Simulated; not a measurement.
Timings for HgTl: PBE and r²SCAN

The system is a crystal of composition HgTl. A run at the r²SCAN level (2 atoms, 16×16×16 k mesh) needed 57 s, on 1 thread of an Arm Neoverse V2.

Cell: 2 atoms, space group Fm-3m, edges of 4.531 Å, angles of 60°, 32.88 Å³ per atom. Single points with forces, stress, bands on a path, DOS, Bader charges, populations and fields on a grid, run with an electronic-structure code. Settings: a 16×16×16 k mesh; no spin polarisation. Hardware for each run: 1 thread of an Arm Neoverse V2.

Method  Basis        Gap (eV)  Pressure (GPa)  Wall time
PBE     PAW, 420 eV  none      0.0             27 s
r²SCAN  PAW, 500 eV  none      −1.4            57 s

No ratio is drawn from the two times, since the runs differ in settings.

The r²SCAN run was launched with:
    dft run input.yaml --threads 1 --pin off --max-ram 2048MiB --backend cpu --events-out ev --progress --plain --runs-dir out

Each time is the wall time of a single run on a host shared with other jobs, which makes it rough. The program was a development build of December 2026, and later builds may differ in speed. Results belong to these settings; their convergence is not shown here.
